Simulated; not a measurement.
# The cost of calculations on C2H5IOSi

C2H5IOSi (SMILES C[SiH]1OC1I) has 10 atoms, and is taken here as neutral and with spin multiplicity 1. A run at the CCSD(T)/def2-TZVPP level (255 basis functions) needed 74 s, on 4 threads of an AMD EPYC 9R45 (Zen 5).

Neighbour distances include: C–I 2.14 Å, Si–O 1.68 Å, Si–C 1.80 to 1.85 Å, C–O 1.43 Å. Single points, run with an electronic-structure code. Settings: core potential. Each one ran with 4 threads of an AMD EPYC 9R45 (Zen 5).

| Method | Basis | Energy (hartree) | Correlation energy (hartree) | HOMO–LUMO gap (eV) | Dipole (D) | Wall time | Notes |
| --- | --- | --- | --- | --- | --- | --- | --- |
| PBE-D4 | def2-TZVPP (255 functions) | −741.37839 | – | 3.93 | 3.71 | 1.1 s | also forces |
| r²SCAN-D4 | def2-TZVPP (255 functions) | −741.72456 | – | 4.36 | 3.89 | 1.6 s | also forces |
| PBE0-D4 | def2-TZVPP (255 functions) | −741.43714 | – | 5.92 | – | 1.2 s |  |
| ωB97M-V | def2-TZVPP (255 functions) | −741.61469 | – | 9.93 | 3.86 | 4.1 s | also forces |
| ωB97X-V | def2-TZVPP (255 functions) | −741.60825 | – | 10.25 | – | 2.9 s |  |
| B2PLYP | def2-TZVPP (255 functions) | −741.30523 | – | – | – | 2.4 s | 12 frozen orbitals |
| MP2 | def2-QZVPP (473 functions) | −740.59418 | −1.41455 | – | – | 8.0 s | 12 frozen orbitals |
| CCSD(T) | def2-TZVPP (255 functions) | −740.39571 | −1.23391 | – | – | 74 s | 12 frozen orbitals |

On like hardware and at like settings, r²SCAN-D4/def2-TZVPP took about 1.5 times as long as PBE-D4/def2-TZVPP, and ωB97M-V/def2-TZVPP about 3.9 times. No ratio to PBE-D4/def2-TZVPP is drawn for the other higher levels, since the runs differ in settings.

The CCSD(T)/def2-TZVPP run was launched with `dft run in.yaml --threads 4 --pin off --events-out ev --progress --plain --max-ram 10444MiB`.

Each time is the wall time of a single run on a host shared with other jobs, which makes it rough. The program was a development build of December 2026, and later builds may differ in speed. Unless noted, its times include a search for a lower state from other starts. Results belong to these settings; their convergence is not shown here.
